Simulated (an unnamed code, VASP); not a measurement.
# BeZnF4: results and run times by method

The system is a crystal of composition BeZnF4. A run at the HSE06 level (6 atoms, 4×4×4 k mesh) needed 4.3 min in the unnamed code, on 1 thread of an Intel Xeon 6975P-C (Granite Rapids).

Cell: 6 atoms, space group F-43m, edges of 5.676 Å, angles of 60°, 21.56 Å³ per atom. Single points, run with the unnamed code. Settings: no spin polarisation. Each one ran with 1 thread of an Intel Xeon 6975P-C (Granite Rapids).
- PBE (plane waves to 420 eV with PAW; 6×6×6 mesh; also forces, stress, bands on a path, DOS, Bader charges and populations): 48 s; gap 5.89 eV, pressure 0.0 GPa, largest force 0.000 eV/Å
- r²SCAN (plane waves to 500 eV with PAW; 6×6×6 mesh; started from an earlier run; also analysis of states): 9.7 s; gap 6.71 eV
- HSE06 (plane waves to 420 eV with PAW; 4×4×4 mesh; also forces, stress, bands on a path, DOS, populations and fields on a grid): 4.3 min; gap 8.21 eV, pressure −1.4 GPa, largest force 0.073 eV/Å

No ratio to PBE is drawn for r²SCAN or HSE06, since the runs differ in settings.

The cell is the same as above. Single points with forces and stress, computed with VASP 6.6.1. Settings: no spin polarisation.
- PBE (plane waves to 600 eV with PAW (Be, F, Zn); 6×6×6 mesh; symmetry off): gap 5.85 eV, pressure 0.1 GPa, largest force 0.058 eV/Å
- r²SCAN (plane waves to 520 eV with PAW (Be, F, Zn); 6×6×6 mesh): gap 6.68 eV, pressure −1.7 GPa, largest force 0.037 eV/Å
- HSE06 (plane waves to 520 eV with PAW (Be, F, Zn); 4×4×4 mesh; PRECFOCK = Fast): gap 8.16 eV, pressure −1.1 GPa, largest force 0.143 eV/Å

The HSE06 (unnamed code) run was launched with `dft run input.yaml --threads 1 --pin off --max-ram 2560MiB --backend cpu --events-out ev --progress --plain --runs-dir out`.

Times are wall-clock times, each measured once on a host shared with other jobs, which makes it rough. The unnamed code was a development build of December 2026, and later builds may differ in speed. Gaps are read on the k mesh, which can miss the band edges. The results hold for the settings shown, and need not be converged.
